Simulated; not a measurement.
# What HF and r²SCAN cost for SiSbPF

SiSbPF (SMILES F[P]1[Si-]=[Sb]1) has 4 atoms, and is taken here with a charge of −1 and with spin multiplicity 3, which need not be its ground state. A run at the r²SCAN-D4/def2-SVPD level (103 basis functions) took 20 s, on 1 thread of an AMD EPYC (Zen 3). Every run below took under a minute.

Neighbour distances: Sb–P 2.50 Å, Si–Sb 2.71 Å, Si–P 2.22 Å, P–F 1.73 Å. Single points, run with an electronic-structure code. Settings: unrestricted. Each run used 1 thread of an AMD EPYC (Zen 3).
- r²SCAN-D4 (def2-SVPD, 103 functions; no search from other starts; core potential): 20 s; energy −970.72186 hartree
- HF (STO-3G, 50 functions): 13 s; energy −6971.73942 hartree

No ratio is drawn from the two times, since the runs differ in settings. The highest filled level lies above zero in at least one run, where the extra charge is then held only by the finite basis.

The r²SCAN-D4/def2-SVPD run was launched with `dft run input.yaml --threads 1 --pin off --max-ram 2610MiB --events-out events.jsonl --progress --plain --runs-dir runs`.

Times are wall-clock times, each measured once on a host shared with other jobs, which makes it rough. The times of the program are those of a development build of December 2026. Unless noted, its times include a search for a lower state from other starts. The results hold for the settings shown, and need not be converged.
